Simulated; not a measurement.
# What r²SCAN and CCSD(T) cost for C8H4Se

C8H4Se (SMILES C#Cc1cc[se]c1C#C) has 13 atoms, and is taken here as neutral and with spin multiplicity 1. A run at the CCSD(T)/def2-SVP level (164 basis functions) took 2.8 min, on 2 threads of an AMD EPYC 7R43 (Zen 3). Every run below took under five minutes.

Neighbour distances: C–Se 1.87 to 1.89 Å, C–C 1.23 to 1.44 Å, C–H 1.08 to 1.10 Å. Single points, run with an electronic-structure code. Each run used 2 threads of an AMD EPYC 7R43 (Zen 3).
- MP2 (def2-TZVPP, 352 functions; 17 frozen orbitals): 35 s; energy −2706.56552 hartree, correlation energy −1.50602 hartree
- CCSD(T) (def2-SVP, 164 functions; 17 frozen orbitals): 2.8 min; energy −2705.77024 hartree, correlation energy −1.34589 hartree

No ratio is drawn from the two times, since the runs differ in settings.

Another geometry was used too. Neighbour distances: C–Se 1.86 to 1.88 Å, C–C 1.20 to 1.42 Å, C–H 1.05 to 1.08 Å. Single point, run with an electronic-structure code. Settings: def2-SVP (164 functions); no search from other starts. r²SCAN-D4 took 5.1 s on 2 threads of an AMD EPYC 7R43 (Zen 3). Result: energy −2707.95160 hartree, HOMO–LUMO gap 3.37 eV.

The CCSD(T)/def2-SVP run was launched with `dft run input.yaml --threads 2 --pin off --max-ram 5220MiB --events-out events.jsonl --progress --plain --runs-dir runs`.

Times are wall-clock times, each measured once on a shared host, where other jobs can slow it. The times of the program are those of a development build of December 2026. Unless noted, its times include a search for a lower state from other starts. The results hold for the settings shown, and need not be converged.
